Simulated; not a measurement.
What HF and r²SCAN cost for CH3F2GeSi

CH3F2GeSi (SMILES [CH3][Ge+]=[Si](F)F) has 8 atoms, and is taken here with a charge of +1 and with spin multiplicity 1. A run at the r²SCAN-D4/def2-SVP level (107 basis functions) needed 1.0 s, on 2 threads of an Intel Xeon 6975P-C (Granite Rapids).

Neighbour distances: Ge–Si 2.68 Å, Ge–C 1.98 Å, Si–F 1.58 Å, C–H 1.10 Å. Single points, computed with an electronic-structure code. Each run used 2 threads of an Intel Xeon 6975P-C (Granite Rapids).

Method     Basis                     Energy (hartree)  HOMO–LUMO gap (eV)  Wall time  Notes
r²SCAN-D4  def2-SVP (107 functions)  −2605.18596       2.30                1.0 s      no search from other starts
HF         STO-3G (45 functions)     −2572.40611       –                   0.16 s

No ratio is drawn from the two times, since the runs differ in settings.

The r²SCAN-D4/def2-SVP run was launched with:
    dft run input.yaml --threads 2 --pin off --max-ram 4350MiB --events-out events.jsonl --progress --plain --runs-dir runs

Each time is the wall time of a single run on a shared host, where other jobs can slow it. The program was a development build of December 2026, and later builds may differ in speed. Unless noted, its times include a search for a lower state from other starts. The results hold for the settings shown, and need not be converged.
